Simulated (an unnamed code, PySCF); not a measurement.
# The cost of calculations on C3H4ClFO

C3H4ClFO (SMILES CC(F)C(=O)Cl) has 10 atoms, and is taken here as neutral and with spin multiplicity 1. A run at the CCSD(T)/def2-SVP level (108 basis functions) took 12 s in the unnamed code, on 2 threads of an AMD EPYC 7R43 (Zen 3).

Neighbour distances include: C–Cl 1.77 Å, C–F 1.37 Å, C–O 1.18 Å, C–C 1.51 to 1.53 Å. TDDFT calculations with polarisability, computed with PySCF 2.14.0 (with in-house routines). Settings: def2-SVPD (165 functions); density fitting. Each run used 1 thread of an Intel Xeon Platinum 8488C (Sapphire Rapids).
- OLYP (3 singlets and 2 triplets; Tamm–Dancoff; continuum solvent, chloroform): lowest singlet excitation 5.10 eV, HOMO–LUMO gap 4.90 eV
- PBE0 (6 singlets and 2 triplets): lowest singlet excitation 5.14 eV, HOMO–LUMO gap 7.38 eV

Another geometry was used too. Neighbour distances include: C–Cl 1.82 Å, C–F 1.38 Å, C–O 1.19 Å, C–C 1.52 to 1.53 Å. Single points, computed with the unnamed code. Hardware for each run: 2 threads of an AMD EPYC 7R43 (Zen 3).
- MP2 (def2-TZVPP, 253 functions; 10 frozen orbitals): 6.9 s; energy −751.02511 hartree, correlation energy −1.16516 hartree
- CCSD(T) (def2-SVP, 108 functions; 10 frozen orbitals): 12 s; energy −750.33289 hartree, correlation energy −0.97933 hartree

No ratio is drawn from the two times, since the runs differ in settings.

Another geometry was used too. Neighbour distances include: C–Cl 1.75 Å, C–F 1.37 Å, C–O 1.19 Å, C–C 1.52 to 1.53 Å. Single point, computed with the unnamed code. Settings: def2-SVP (108 functions); no search from other starts. r²SCAN-D4 took 2.1 s on 2 threads of an AMD EPYC 7R43 (Zen 3). Result: energy −751.45210 hartree.

The CCSD(T)/def2-SVP run was launched with `dft run input.yaml --threads 2 --pin off --max-ram 4350MiB --events-out events.jsonl --progress --plain --runs-dir runs`.

Each time is the wall time of a single run on a shared host, where other jobs can slow it. The times of the unnamed code are those of a development build of December 2026. Unless noted, its times include a search for a lower state from other starts. The results hold for the settings shown, and need not be converged.
